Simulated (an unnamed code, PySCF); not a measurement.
# MoSiH4OF6 at 10 levels of theory: results, times and hardware

MoSiH4OF6 has 13 atoms, and is taken here as neutral and with spin multiplicity 1. A run at the CCSD(T)/def2-SVP level (154 basis functions) needed 1.7 min in the unnamed code, on 8 threads of an Intel Xeon at 2.5 GHz (Skylake/Cascade Lake).

Neighbour distances: Mo–F 1.81 to 1.82 Å, Si–O 1.67 Å, Si–H 1.49 to 1.50 Å, O–H 0.96 Å. No bond of normal length joins MoF6 and SiH4O, which come within 2.89 Å. Single points, run with the unnamed code. Settings: core potential. Each run used 8 threads of an Intel Xeon at 2.5 GHz (Skylake/Cascade Lake).

| Method | Basis | Energy (hartree) | Dipole (D) | Wall time | Notes |
| --- | --- | --- | --- | --- | --- |
| LDA | def2-TZVPP | −1029.38582 | 2.00 | 5.0 s | also forces |
| PBE-D4 | def2-TZVPP | −1034.24706 | 1.90 | 6.7 s | also forces |
| B97M-V | def2-TZVPP | −1034.68207 | 1.90 | 19 s | also forces |
| r²SCAN-D4 | def2-TZVPP | −1034.73837 | 1.95 | 10 s | also forces |
| B3LYP-D4 | def2-TZVPP | −1035.03313 | 1.98 | 16 s | also forces |
| PBE0-D4 | def2-TZVPP | −1034.17730 | 1.96 | 16 s | also forces |
| ωB97M-V | def2-TZVPP | −1034.66759 | 1.98 | 30 s | also forces |
| PBE-QIDH | def2-TZVPP | −1033.91283 | – | 26 s |  |
| MP2 | def2-TZVPP | −1033.19641 | – | 16 s |  |
| CCSD(T) | def2-SVP (154 functions) | −1031.62127 | – | 1.7 min |  |

At the same numerical settings on the same kind of machine, r²SCAN-D4/def2-TZVPP took about 1.5 times as long as PBE-D4/def2-TZVPP, and ωB97M-V/def2-TZVPP about 4.4 times. No ratio to PBE-D4/def2-TZVPP is drawn for PBE-QIDH/def2-TZVPP, MP2/def2-TZVPP or CCSD(T)/def2-SVP, since the runs differ in settings.

Another geometry was used too. Neighbour distances: Mo–F 1.81 to 1.82 Å, Si–O 1.67 Å, Si–H 1.49 to 1.50 Å, O–H 0.96 Å. No bond of normal length joins MoF6 and SiH4O, which come within 2.91 Å. Single points, run with PySCF 2.14.0. Settings: def2-TZVPP (371 functions); density fitting; core potential. Each run used 4 threads of an Intel Xeon 6975P-C (Granite Rapids).

| Method | Energy (hartree) | HOMO–LUMO gap (eV) | Dipole (D) | Notes |
| --- | --- | --- | --- | --- |
| PBE-D4 | −1034.24715 | 1.67 | 1.90 |  |
| r²SCAN-D4 | −1034.73848 | 1.87 | 1.95 |  |
| PBE0-D4 | −1034.17739 | 3.60 | 1.97 |  |
| PBE-QIDH | −1033.93039 | – | – | 12 frozen orbitals |

The CCSD(T)/def2-SVP run was launched with `dft run input.yaml --threads 8 --pin off --max-ram 18432MiB --backend cpu --events-out ev --progress --plain --runs-dir out`.

Times are wall-clock times, each measured once on a shared host, where other jobs can slow it. The unnamed code was a development build of December 2026, and later builds may differ in speed. Unless noted, its times include a search for a lower state from other starts. Results belong to these settings; their convergence is not shown here.
